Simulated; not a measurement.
The cost of calculations on BSe

BSe has 2 atoms, and is taken here with a charge of +1 and with spin multiplicity 3, which need not be its ground state. A run at the CCSD(T)/def2-QZVPP level (146 basis functions) needed 33 s, on 1 thread of an Arm Neoverse V2. Every run below took under a minute.

Neighbour distances: B–Se 1.93 Å. Single points, run with an electronic-structure code. Settings: def2-QZVPP (146 functions). Each one ran with 1 thread of an Arm Neoverse V2.

Method   Energy (hartree)  Correlation energy (hartree)  Wall time  Notes
BLYP     −2426.03930       –                             8.0 s      unrestricted
PBE      −2425.59983       –                             4.1 s      unrestricted
B97M-V   −2425.56702       –                             16 s       unrestricted
r²SCAN   −2425.96972       –                             9.0 s      unrestricted
HF       −2424.18346       –                             3.5 s      unrestricted
B3LYP    −2426.03436       –                             4.6 s      unrestricted
PBE0     −2425.67435       –                             4.1 s      unrestricted
ωB97M-V  −2425.84907       –                             12 s       unrestricted
B2PLYP   −2425.56075       –                             7.0 s      15 frozen orbitals; unrestricted
CCSD(T)  −2424.39438       −0.21649                      33 s       15 frozen orbitals; restricted open-shell

No ratio to PBE is drawn for the higher levels, because of different settings or searches for a lower state.

The CCSD(T) run was launched with:
    dft run in.yaml --threads 1 --pin off --events-out ev --progress --plain --max-ram 2393MiB

Each time is the wall time of a single run on a shared host, where other jobs can slow it. The times of the program are those of a development build of December 2026. Unless noted, its times include a search for a lower state from other starts. The results hold for the settings shown, and need not be converged.
